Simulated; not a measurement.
What r²SCAN and CCSD(T) cost for AlBOCl

AlBOCl (SMILES Cl[B]1[O][Al]1) has 4 atoms, and is taken here as neutral and with spin multiplicity 2. A run at the CCSD(T)/def2-SVP level (64 basis functions) finished in 12 s, on 1 thread of an Intel Xeon at 2.5 GHz (Skylake/Cascade Lake). Every run below took under a minute.

Neighbour distances: B–Cl 1.75 Å, Al–O 1.87 Å, Al–B 2.31 Å, B–O 1.30 Å. Single points, run with an electronic-structure code. Settings: unrestricted. Each one ran with 1 thread of an Intel Xeon at 2.5 GHz (Skylake/Cascade Lake).

Method   Basis                       Energy (hartree)  Correlation energy (hartree)  Wall time  Notes
MP2      def2-TZVPP (146 functions)  −801.64924        −0.54965                      19 s       12 frozen orbitals
CCSD(T)  def2-SVP (64 functions)     −801.20376        −0.46811                      12 s       12 frozen orbitals

No cost ratio is given, since the runs differ in settings.

Another geometry was used too. Neighbour distances: B–Cl 1.70 Å, Al–O 1.79 Å, Al–B 2.08 Å, B–O 1.34 Å. Single point, run with an electronic-structure code. Settings: def2-SVP (64 functions); unrestricted; no search from other starts. r²SCAN-D4 took 6.7 s on 1 thread of an Intel Xeon at 2.5 GHz (Skylake/Cascade Lake). Result: energy −802.35450 hartree.

The CCSD(T)/def2-SVP run was launched with:
    dft run input.yaml --threads 1 --pin off --max-ram 2610MiB --events-out events.jsonl --progress --plain --runs-dir runs

Each time is the wall time of a single run on a shared host, where other jobs can slow it. The times of the program are those of a development build of December 2026. Unless noted, its times include a search for a lower state from other starts. The results hold for the settings shown, and need not be converged.
